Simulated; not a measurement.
# Timings for SnN2H6: PBE0 and PBE-QIDH

SnN2H6 has 9 atoms, and is taken here with a charge of +1 and with spin multiplicity 2. A run at the PBE-QIDH/def2-mTZVPP level (114 basis functions) needed 2.9 s, on 4 threads of an AMD EPYC 9R45 (Zen 5). Every run below took under ten seconds.

Neighbour distances: Sn–N 2.04 to 2.05 Å, Sn–H 1.71 to 1.72 Å, N–H 1.02 Å. Single point, run with an electronic-structure code. Settings: def2-TZVPD (184 functions); unrestricted; core potential. PBE0 took 9.0 s on 2 threads of an Arm Neoverse V2. Result: energy −326.99268 hartree.

Another geometry was used too. Neighbour distances: Sn–N 1.89 to 2.00 Å, Sn–H 1.73 to 1.80 Å, N–H 0.95 to 1.17 Å. The geometry need not be a minimum. Single point with forces, computed with an electronic-structure code. Settings: def2-mTZVPP (114 functions); unrestricted; core potential. PBE-QIDH (6 frozen orbitals) took 2.9 s on 4 threads of an AMD EPYC 9R45 (Zen 5). Result: energy −326.65033 hartree.

The PBE-QIDH/def2-mTZVPP run was launched with `dft run in.yaml --threads 4 --pin off --events-out ev --progress --plain --max-ram 10444MiB`.

Each time is the wall time of a single run on a shared host, where other jobs can slow it. The times of the program are those of a development build of December 2026. Unless noted, its times include a search for a lower state from other starts. Results belong to these settings; their convergence is not shown here.
